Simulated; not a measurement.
# What r²SCAN and CCSD(T) cost for Si3H3F2

Si3H3F2 (SMILES F[SiH]=[SiH][SiH+]F) has 8 atoms, and is taken here with a charge of +1 and with spin multiplicity 1. A run at the CCSD(T)/def2-SVP level (97 basis functions) needed 24 s, on 1 thread of an AMD EPYC (Zen 3). Every run below took under a minute.

Neighbour distances: Si–Si 2.26 to 2.27 Å, Si–F 1.59 Å, Si–H 1.48 to 1.49 Å. Single points, run with an electronic-structure code. Each run used 1 thread of an AMD EPYC (Zen 3).

| Method | Basis | Energy (hartree) | Correlation energy (hartree) | HOMO–LUMO gap (eV) | Wall time | Notes |
| --- | --- | --- | --- | --- | --- | --- |
| PBE0 | def2-TZVPD (236 functions) | −1069.30507 | – | 4.58 | 35 s | also forces |
| MP2 | def2-TZVPP (230 functions) | −1068.15333 | −0.82191 | – | 26 s | 17 frozen orbitals |
| CCSD(T) | def2-SVP (97 functions) | −1067.43965 | −0.69331 | – | 24 s | 17 frozen orbitals |

No ratio to PBE0/def2-TZVPD is drawn for MP2/def2-TZVPP or CCSD(T)/def2-SVP, since the runs differ in settings.

Another geometry was used too. Neighbour distances: Si–Si 2.33 Å, Si–F 1.59 to 1.61 Å, Si–H 1.46 to 1.51 Å. Single point, computed with an electronic-structure code. Settings: def2-SVP (97 functions); no search from other starts. r²SCAN-D4 took 6.6 s on 1 thread of an AMD EPYC (Zen 3). Result: energy −1069.08928 hartree, HOMO–LUMO gap 2.28 eV.

The CCSD(T)/def2-SVP run was launched with `dft run input.yaml --threads 1 --pin off --max-ram 2610MiB --events-out events.jsonl --progress --plain --runs-dir runs`.

Each time is the wall time of a single run on a shared host, where other jobs can slow it. The times of the program are those of a development build of December 2026. Unless noted, its times include a search for a lower state from other starts. The results hold for the settings shown, and need not be converged.
